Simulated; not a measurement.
# Cd36NS35: results and run times by method

The system is a supercell of composition Cd36NS35. A run at the HSE06 level (72 atoms, 1×1×1 shifted k mesh) finished in 2.5 min, on one NVIDIA H100 GPU and 4 threads of an AMD EPYC 7R13 (Zen 3), building on an earlier run.

Cell: 72 atoms, edges of 12.492, 12.492 and 13.535 Å, angles of 90°, 90° and 120°, 25.40 Å³ per atom. Single points with forces, computed with an electronic-structure code. Settings: a 1×1×1 shifted k mesh; spin-polarised; total moment held. Hardware for each run: one NVIDIA H100 GPU and 4 threads of an AMD EPYC 7R13 (Zen 3).
- PBE (plane waves to 420 eV with PAW (an earlier set); started from an earlier run): 3.5 s; gap 0.08 eV, largest force 0.022 eV/Å, net moment 1.00 μB
- r²SCAN (plane waves to 500 eV with PAW (an earlier set)): 6.0 s; gap 0.24 eV, largest force 0.299 eV/Å, net moment 1.00 μB
- HSE06 (plane waves to 420 eV with PAW (an earlier set); started from an earlier run; also populations, field gradients and analysis of states): 2.5 min; gap 0.78 eV, largest force 0.821 eV/Å, net moment 1.00 μB

No ratio to PBE is drawn for r²SCAN or HSE06, since the runs differ in settings. From PBE to HSE06 the gap goes from 0.08 to 0.78 eV.

Times are wall-clock times, each measured once on a host shared with other jobs, which makes it rough. Other jobs may have used the GPU too. The program was a development build of December 2026, and later builds may differ in speed. With spin, its times can include a search for a lower state. Gaps lie between the cell's highest filled and lowest empty level on the k mesh. Results belong to these settings; their convergence is not shown here.
